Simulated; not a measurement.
C6H13N: results and run times by method

C6H13N (SMILES CC1CCCCN1) has 20 atoms, and is taken here as neutral and with spin multiplicity 1. A run at the CCSD(T)/def2-TZVPP level (399 basis functions) finished in 46 s, on one NVIDIA H100 GPU and 2 threads of an AMD EPYC 7R13 (Zen 3). Every run below took under a minute.

Neighbour distances: C–N 1.45 to 1.46 Å, C–C 1.51 to 1.53 Å, N–H 1.02 Å, C–H 1.09 to 1.10 Å. Single points, run with an electronic-structure code. Hardware for each run: one NVIDIA H100 GPU and 2 threads of an AMD EPYC 7R13 (Zen 3).

Method        Basis                       Energy (hartree)  Correlation energy (hartree)  HOMO–LUMO gap (eV)  Dipole (D)  Wall time  Notes
BLYP-D4       def2-TZVPP (399 functions)  −291.19769        –                             5.09                –           2.8 s
revPBE-D4     def2-TZVPP (399 functions)  −291.28873        –                             5.23                –           3.5 s
B97M-V        def2-TZVPP (399 functions)  −291.33045        –                             5.78                –           5.0 s
r²SCAN-D4     def2-TZVPP (399 functions)  −291.15418        –                             6.16                1.01        3.5 s      also forces
CAM-B3LYP-D4  def2-TZVPP (399 functions)  −291.18019        –                             9.55                –           6.0 s
HSE06-D4      def2-TZVPP (399 functions)  −290.97220        –                             6.60                –           5.5 s
PBE0-D4       def2-TZVPP (399 functions)  −290.99125        –                             7.38                –           2.6 s
B2PLYP        def2-TZVPP (399 functions)  −291.05581        –                             –                   –           7.5 s      7 frozen orbitals
MP2           def2-QZVPP (789 functions)  −290.67708        −1.32929                      –                   –           6.0 s      7 frozen orbitals
RPA@PBE       def2-TZVPP (399 functions)  −291.33502        −2.06741                      –                   –           7.5 s      7 frozen orbitals
CCSD(T)       def2-TZVPP (399 functions)  −290.70253        −1.36824                      –                   –           46 s       7 frozen orbitals

No ratio to BLYP-D4/def2-TZVPP is drawn for the higher levels, because of different settings or a GPU on a shared host.

The CCSD(T)/def2-TZVPP run was launched with:
    dft run in.yaml --threads 2 --pin off --events-out ev --progress --plain --max-ram 32768MiB --backend cuda --devices 0, --max-vram 18GiB

Each time is the wall time of a single run on a host shared with other jobs, which makes it rough. Other jobs may have used the GPU too. The program was a development build of December 2026, and later builds may differ in speed. Unless noted, its times include a search for a lower state from other starts. Results belong to these settings; their convergence is not shown here.
